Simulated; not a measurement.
What HF and r²SCAN cost for C3H10BNSi

C3H10BNSi (SMILES BN[SiH2]CC=C) has 16 atoms, and is taken here as neutral and with spin multiplicity 1. A run at the r²SCAN-D4/def2-SVP level (138 basis functions) took 1.7 s, on 4 threads of an Arm Neoverse V1. Every run below took under ten seconds.

Neighbour distances include: Si–N 1.75 Å, Si–C 1.91 Å, C–C 1.32 to 1.49 Å, B–N 1.40 Å. Single points, run with an electronic-structure code. Hardware for each run: 4 threads of an Arm Neoverse V1.

Method     Basis                     Energy (hartree)  Wall time  Notes
r²SCAN-D4  def2-SVP (138 functions)  −489.06587        1.7 s      no search from other starts
HF         STO-3G (44 functions)     −481.79455        0.16 s

No ratio is drawn from the two times, since the runs differ in settings.

The r²SCAN-D4/def2-SVP run was launched with:
    dft run input.yaml --threads 4 --pin off --max-ram 7830MiB --events-out events.jsonl --progress --plain --runs-dir runs

Times are wall-clock times, each measured once on a host shared with other jobs, which makes it rough. The times of the program are those of a development build of December 2026. Unless noted, its times include a search for a lower state from other starts. Results belong to these settings; their convergence is not shown here.
